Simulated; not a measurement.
# The cost of calculations on BHO2F2

BHO2F2 has 6 atoms, and is taken here as neutral and with spin multiplicity 1. A run at the CCSD(T)/def2-TZVPP level (169 basis functions) took 30 s, on 4 threads of an Arm Neoverse V1. Every run below took under a minute.

Neighbour distances: O–O 1.42 Å, B–F 1.31 to 1.32 Å, B–O 1.36 Å, O–H 0.97 Å. The geometry need not be a minimum. Single points, computed with an electronic-structure code. Hardware for each run: 4 threads of an Arm Neoverse V1.

| Method | Basis | Energy (hartree) | Correlation energy (hartree) | HOMO–LUMO gap (eV) | Wall time | Notes |
| --- | --- | --- | --- | --- | --- | --- |
| BLYP-D4 | def2-TZVPP (169 functions) | −375.79668 | – | – | 1.1 s |  |
| PBE-D4 | def2-TZVPP (169 functions) | −375.45064 | – | – | 0.85 s |  |
| B97M-V | def2-TZVPP (169 functions) | −375.71933 | – | – | 2.9 s |  |
| r²SCAN-D4 | def2-TZVPP (169 functions) | −375.65908 | – | – | 1.7 s |  |
| B3LYP-D4 | def2-TZVPP (169 functions) | −375.83520 | – | – | 1.1 s |  |
| PBE0-D4 | def2-TZVPP (169 functions) | −375.44509 | – | 8.53 | 1.1 s |  |
| ωB97M-V | def2-TZVPP (169 functions) | −375.73384 | – | – | 3.3 s |  |
| PBE-QIDH | def2-TZVPP (169 functions) | −375.39310 | – | – | 2.1 s | 5 frozen orbitals |
| MP2 | def2-QZVPP (315 functions) | −375.28030 | −1.15375 | – | 6.5 s | 5 frozen orbitals |
| RPA@PBE | def2-TZVPP (169 functions) | −375.64144 | −1.59263 | – | 1.9 s | 5 frozen orbitals |
| CCSD(T) | def2-TZVPP (169 functions) | −375.21234 | −1.10264 | – | 30 s | 5 frozen orbitals |

At the same numerical settings on the same kind of machine, PBE-QIDH/def2-TZVPP took about 2.0 times as long as BLYP-D4/def2-TZVPP, RPA@PBE/def2-TZVPP about 1.9 times and CCSD(T)/def2-TZVPP about 28 times. No ratio to BLYP-D4/def2-TZVPP is drawn for MP2/def2-QZVPP, since the runs differ in settings.

The CCSD(T)/def2-TZVPP run was launched with `dft run in.yaml --threads 4 --pin off --events-out ev --progress --plain --max-ram 9574MiB`.

Each time is the wall time of a single run on a shared host, where other jobs can slow it. The program was a development build of December 2026, and later builds may differ in speed. Unless noted, its times include a search for a lower state from other starts. The results hold for the settings shown, and need not be converged.
